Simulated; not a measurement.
How long does HSE06 take for Pb31Te32?

The system is a supercell of composition Pb31Te32 with a charge of −2 per cell. A run at the HSE06 level (63 atoms, 1×1×1 shifted k mesh) needed 62 s, on one NVIDIA GB200 GPU and 8 threads of an Arm Neoverse V2.

Cell: 63 atoms, edges of 12.880 Å, angles of 90°, 33.92 Å³ per atom. Single point with forces, populations and analysis of states, run with an electronic-structure code. Settings: plane waves to 420 eV with PAW; a 1×1×1 shifted k mesh; no spin polarisation; symmetry off. HSE06 took 62 s on one NVIDIA GB200 GPU and 8 threads of an Arm Neoverse V2. Result: largest force 0.040 eV/Å.

At one k point in this cell, the results of HSE06 may be off.

Starting cell: 63 atoms, edges of 12.880 Å, angles of 90°, 33.92 Å³ per atom. Its atoms' positions may differ from those above. Relaxation of the atoms, computed with an electronic-structure code. Further output: populations. Settings: plane waves to 420 eV with PAW; a 1×1×1 shifted k mesh; no spin polarisation; symmetry off. PBEsol took 4.2 s on one NVIDIA GB200 GPU and 8 threads of an Arm Neoverse V2. Result: gap 1.22 eV.

The HSE06 run was launched with:
    dft run in.yaml --threads 8 --pin off --max-ram 118750MiB --runs-dir r --events-out ev --progress --plain --backend cuda --devices 0, --max-vram 170GiB

Times are wall-clock times, each measured once on a shared host, where other jobs can slow it. Other jobs may have used the GPU too. The program was a development build of December 2026, and later builds may differ in speed. Gaps lie between the cell's highest filled and lowest empty level on the k mesh. Results belong to these settings; their convergence is not shown here.
